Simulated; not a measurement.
# The cost of calculations on NaGa32O48

The system is a supercell of composition NaGa32O48 with a charge of +1 per cell. A run at the HSE06 level (81 atoms, 1×1×1 k mesh) needed 2.4 min, on 8 threads of an Arm Neoverse V2, building on an earlier run. Every run below took under five minutes.

Cell: 81 atoms, edges of 10.798 Å, angles of 55.9°, 9.94 Å³ per atom. Single points with forces, run with an electronic-structure code. Settings: no spin polarisation. Hardware for each run: 8 threads of an Arm Neoverse V2.
- PBE (plane waves to 420 eV with PAW (an earlier set); 2×2×2 shifted mesh; started from an earlier run; also populations and analysis of states): 76 s; gap 2.95 eV, largest force 0.053 eV/Å
- r²SCAN (plane waves to 500 eV with PAW (an earlier set); 1×1×1 mesh): 16 s; gap 3.19 eV, largest force 0.105 eV/Å
- HSE06 (plane waves to 420 eV with PAW (an earlier set); 1×1×1 mesh; started from an earlier run; also populations and analysis of states): 2.4 min; gap 4.28 eV, largest force 0.132 eV/Å

No ratio to PBE is drawn for r²SCAN or HSE06, since the runs differ in settings.

The HSE06 run was launched with `dft run input.yaml --threads 8 --pin off --max-ram 19783MiB --backend cpu --events-out ev --progress --plain --runs-dir out`.

Each time is the wall time of a single run on a shared host, where other jobs can slow it. The program was a development build of December 2026, and later builds may differ in speed. Gaps lie between the cell's highest filled and lowest empty level on the k mesh. The 1×1×1 mesh is coarse, and a denser one would cost more. Results belong to these settings; their convergence is not shown here.
